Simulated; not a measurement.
# How long does CCSDT(Q) take for CHFGa?

CHFGa has 4 atoms, and is taken here as neutral and with spin multiplicity 6, which need not be its ground state. A run at the CCSDT(Q)/cc-pVTZ level (117 basis functions) needed 2.2 min, on one NVIDIA H100 GPU and 2 threads of an AMD EPYC 7R13 (Zen 3).

Neighbour distances: Ga–F 1.75 Å, Ga–C 1.93 Å, Ga–H 1.55 Å. Single points, computed with an electronic-structure code.

| Method | Basis | Energy (hartree) | Correlation energy (hartree) | Wall time | Hardware | Notes |
| --- | --- | --- | --- | --- | --- | --- |
| PBE | cc-pVTZ (117 functions) | −2062.62992 | – | 3.7 s | 1 × NVIDIA H100 + 2 threads, AMD EPYC 7R13 (Zen 3) | unrestricted |
| r²SCAN | cc-pVTZ (117 functions) | −2063.00766 | – | 5.5 s | 1 × NVIDIA H100 + 2 threads, AMD EPYC 7R13 (Zen 3) | unrestricted |
| HF | cc-pVTZ (117 functions) | −2060.88032 | – | 15 s | 1 thread, AMD EPYC 7R13 (Zen 3) | unrestricted |
| B3LYP | cc-pVTZ (117 functions) | −2063.10758 | – | 6.0 s | 1 × NVIDIA H100 + 2 threads, AMD EPYC 7R13 (Zen 3) | unrestricted |
| PBE0 | cc-pVTZ (117 functions) | −2062.66736 | – | 8.0 s | 1 × NVIDIA H100 + 2 threads, AMD EPYC 7R13 (Zen 3) | unrestricted |
| ωB97M-V | cc-pVTZ (117 functions) | −2062.90333 | – | 4.4 s | 1 × NVIDIA H100 + 2 threads, AMD EPYC 7R13 (Zen 3) | unrestricted |
| B2PLYP | cc-pVTZ (117 functions) | −2062.55428 | – | 2.2 s | 1 × NVIDIA H100 + 2 threads, AMD EPYC 7R13 (Zen 3) | 16 frozen orbitals; unrestricted |
| MP2 | cc-pVDZ (60 functions) | −2061.04782 | −0.29048 | 11 s | 1 thread, Arm Neoverse V1 | 16 frozen orbitals; unrestricted; density fitting; also forces |
| RPA@PBE | cc-pVTZ (117 functions) | −2061.50482 | −0.69768 | 14 s | 1 × NVIDIA H100 + 2 threads, AMD EPYC 7R13 (Zen 3) | 16 frozen orbitals; unrestricted |
| MRCISD+Q(13,11) | cc-pVDZ (60 functions) | −2061.07539 | – | 60 s | 1 thread, Arm Neoverse V1 | frozen core; restricted open-shell |
| CCSD(T) | cc-pVTZ (117 functions) | −2061.29444 | −0.41409 | 16 s | 1 × NVIDIA H100 + 2 threads, AMD EPYC 7R13 (Zen 3) | 16 frozen orbitals; unrestricted |
| CCSDT(Q) | cc-pVTZ (117 functions) | −2061.29683 | −0.41648 | 2.2 min | 1 × NVIDIA H100 + 2 threads, AMD EPYC 7R13 (Zen 3) | 16 frozen orbitals; unrestricted |

No ratio to PBE/cc-pVTZ is drawn for the higher levels, because of different hardware or settings or searches for a lower state. CCSDT(Q)/cc-pVTZ lies 2.39 millihartree below CCSD(T)/cc-pVTZ.

The CCSDT(Q)/cc-pVTZ run was launched with `dft run in.yaml --threads 2 --pin off --events-out ev --progress --plain --max-ram 16896MiB --backend cuda --devices 0, --max-vram 18GiB`.

Times are wall-clock times, each measured once on a host shared with other jobs, which makes it rough. Other jobs may have used the GPU too. The program was a development build of December 2026, and later builds may differ in speed. Unless noted, its times include a search for a lower state from other starts. Results belong to these settings; their convergence is not shown here.
